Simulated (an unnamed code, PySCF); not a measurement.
# The cost of calculations on C3H12OSi2

C3H12OSi2 (SMILES CC(C)[SiH2]O[SiH3]) has 18 atoms, and is taken here as neutral and with spin multiplicity 1. A run at the CCSD(T)/def2-SVP level (152 basis functions) needed 31 s in the unnamed code, on 4 threads of an Arm Neoverse V1.

Neighbour distances include: Si–O 1.66 to 1.67 Å, Si–C 1.89 Å, C–C 1.54 Å, Si–H 1.49 Å. Single points, run with the unnamed code. Each one ran with 4 threads of an Arm Neoverse V1.

| Method | Basis | Energy (hartree) | Correlation energy (hartree) | Wall time | Notes |
| --- | --- | --- | --- | --- | --- |
| MP2 | def2-TZVPP (376 functions) | −774.53740 | −1.01954 | 11 s | 14 frozen orbitals |
| CCSD(T) | def2-SVP (152 functions) | −774.00780 | −0.92682 | 31 s | 14 frozen orbitals |

No cost ratio is given, since the runs differ in settings.

Another geometry was used too. Neighbour distances include: Si–O 1.64 to 1.65 Å, Si–C 1.88 Å, C–C 1.53 Å, Si–H 1.49 to 1.50 Å. TDDFT calculation with polarisability, computed with PySCF 2.14.0 (with in-house routines). Settings: def2-SVPD (227 functions); density fitting; continuum solvent, acetonitrile; CAM-B3LYP (6 singlets). Result: lowest singlet excitation 7.04 eV, HOMO–LUMO gap 10.06 eV.

Another geometry was used too. Neighbour distances include: Si–O 1.62 Å, Si–C 1.91 Å, C–C 1.53 Å, Si–H 1.46 Å. Single point, computed with the unnamed code. Settings: def2-SVP (152 functions); no search from other starts. r²SCAN-D4 took 2.0 s on 4 threads of an Arm Neoverse V1. Result: energy −775.32282 hartree.

The CCSD(T)/def2-SVP run was launched with `dft run input.yaml --threads 4 --pin off --max-ram 7830MiB --events-out events.jsonl --progress --plain --runs-dir runs`.

Times are wall-clock times, each measured once on a host shared with other jobs, which makes it rough. The unnamed code was a development build of December 2026, and later builds may differ in speed. Unless noted, its times include a search for a lower state from other starts. Results belong to these settings; their convergence is not shown here.
